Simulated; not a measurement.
# The cost of calculations on Ta23O59F

The system is a supercell of composition Ta23O59F. A run at the HSE06 level (83 atoms, 1×1×1 k mesh) took 20 s, on one NVIDIA H100 GPU and 4 threads of an AMD EPYC 7R13 (Zen 3), building on an earlier run. Every run below took under a minute.

Cell: 83 atoms, edges of 13.272, 13.272 and 10.709 Å, angles of 90°, 90° and 50.9°, 17.63 Å³ per atom. Single points with forces, run with an electronic-structure code. Settings: a 1×1×1 k mesh; no spin polarisation. Each one ran with one NVIDIA H100 GPU and 4 threads of an AMD EPYC 7R13 (Zen 3).

| Method | Basis | Gap (eV) | Largest force (eV/Å) | Wall time | Notes |
| --- | --- | --- | --- | --- | --- |
| PBEsol | PAW (an earlier set), 420 eV | 0.39 | 0.030 | 2.5 s | started from an earlier run |
| r²SCAN | PAW (an earlier set), 500 eV | 0.48 | 0.401 | 5.3 s |  |
| HSE06 | PAW (an earlier set), 420 eV | 1.32 | 2.290 | 20 s | started from an earlier run; also populations and analysis of states |

No ratio to PBEsol is drawn for r²SCAN or HSE06, since the runs differ in settings. From PBEsol to HSE06 the gap goes from 0.39 to 1.32 eV.

Each time is the wall time of a single run on a host shared with other jobs, which makes it rough. Other jobs may have used the GPU too. The program was a development build of December 2026, and later builds may differ in speed. Gaps lie between the cell's highest filled and lowest empty level on the k mesh. The results hold for the settings shown, and need not be converged.
